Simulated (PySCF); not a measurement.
# The cost of calculations on C7H11Gd

C7H11Gd has 19 atoms, and is taken here as neutral and with spin multiplicity 1. A run at the B3LYP level (186 basis functions) took 15 s in PySCF, on 4 threads of an Arm Neoverse V1, building on an earlier run.

Neighbour distances: Gd–C 2.41 to 2.73 Å, C–C 1.41 to 1.42 Å, C–H 1.09 to 1.11 Å. Single points with forces, run with PySCF 2.14.0. Settings: Gd lcecp-1-SVP with ECP53, C def2-SVP, H def2-SVP (186 functions); density fitting; 7 f electrons in the core, outside the multiplicity; started from an earlier run. Each one ran with 4 threads of an Arm Neoverse V1.
- B3LYP: 15 s; energy −309.08219 hartree, HOMO–LUMO gap 3.81 eV, dipole 3.16 D
- CAM-B3LYP: 20 s; energy −308.85645 hartree, HOMO–LUMO gap 6.35 eV, dipole 3.28 D

No ratio is drawn from the two times, because of a start from an earlier run.

The B3LYP run was launched with `OMP_NUM_THREADS=4 python run.py`.

Times are wall-clock times, each measured once on a host shared with other jobs, which makes it rough. The results hold for the settings shown, and need not be converged.
